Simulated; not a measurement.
The cost of calculations on C5H9BS

C5H9BS (SMILES BC12CSCC1C2) has 16 atoms, and is taken here as neutral and with spin multiplicity 1. A run at the r²SCAN-D4/def2-SVP level (147 basis functions) took 1.9 s, on 4 threads of an Arm Neoverse V2. Every run below took under ten seconds.

Neighbour distances include: C–S 1.82 to 1.83 Å, C–C 1.48 to 1.53 Å, B–C 1.54 Å, C–H 1.08 to 1.09 Å. Single points, computed with an electronic-structure code. Each run used 4 threads of an Arm Neoverse V2.

Method     Basis                     Energy (hartree)  Wall time  Notes
r²SCAN-D4  def2-SVP (147 functions)  −618.49455        1.9 s      no search from other starts
HF         STO-3G (48 functions)     −609.80851        0.18 s

No ratio is drawn from the two times, since the runs differ in settings.

The r²SCAN-D4/def2-SVP run was launched with:
    dft run input.yaml --threads 4 --pin off --max-ram 7830MiB --events-out events.jsonl --progress --plain --runs-dir runs

Times are wall-clock times, each measured once on a shared host, where other jobs can slow it. The program was a development build of December 2026, and later builds may differ in speed. Unless noted, its times include a search for a lower state from other starts. The results hold for the settings shown, and need not be converged.
